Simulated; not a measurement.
# How long does CCSD(T) take for C2H8OSi2?

C2H8OSi2 (SMILES [SiH3]C1([SiH3])CO1) has 13 atoms, and is taken here as neutral and with spin multiplicity 1. A run at the CCSD(T)/def2-SVP level (118 basis functions) needed 6.3 s, on 2 threads of an Intel Xeon 6975P-C (Granite Rapids). Every run below took under ten seconds.

Neighbour distances include: Si–C 1.90 Å, C–O 1.41 to 1.47 Å, C–C 1.49 Å, Si–H 1.49 Å. Single points, computed with an electronic-structure code. Hardware for each run: 2 threads of an Intel Xeon 6975P-C (Granite Rapids).

| Method | Basis | Energy (hartree) | Correlation energy (hartree) | HOMO–LUMO gap (eV) | Dipole (D) | Wall time | Notes |
| --- | --- | --- | --- | --- | --- | --- | --- |
| PBE0 | def2-SVPD (175 functions) | −734.45900 | – | 7.82 | 1.62 | 4.5 s | also forces |
| MP2 | def2-TZVPP (289 functions) | −733.96109 | −0.82398 | – | – | 6.0 s | 13 frozen orbitals |
| CCSD(T) | def2-SVP (118 functions) | −733.49896 | −0.74724 | – | – | 6.3 s | 13 frozen orbitals |

No ratio to PBE0/def2-SVPD is drawn for MP2/def2-TZVPP or CCSD(T)/def2-SVP, since the runs differ in settings.

Another geometry was used too. Neighbour distances include: Si–C 1.90 Å, C–O 1.39 to 1.44 Å, C–C 1.47 Å, Si–H 1.46 Å. Single point, computed with an electronic-structure code. Settings: def2-SVP (118 functions); no search from other starts. r²SCAN-D4 took 1.5 s on 2 threads of an Intel Xeon 6975P-C (Granite Rapids). Result: energy −734.72404 hartree, HOMO–LUMO gap 6.26 eV.

The CCSD(T)/def2-SVP run was launched with `dft run input.yaml --threads 2 --pin off --max-ram 5220MiB --events-out events.jsonl --progress --plain --runs-dir runs`.

Times are wall-clock times, each measured once on a shared host, where other jobs can slow it. The program was a development build of December 2026, and later builds may differ in speed. Unless noted, its times include a search for a lower state from other starts. Results belong to these settings; their convergence is not shown here.
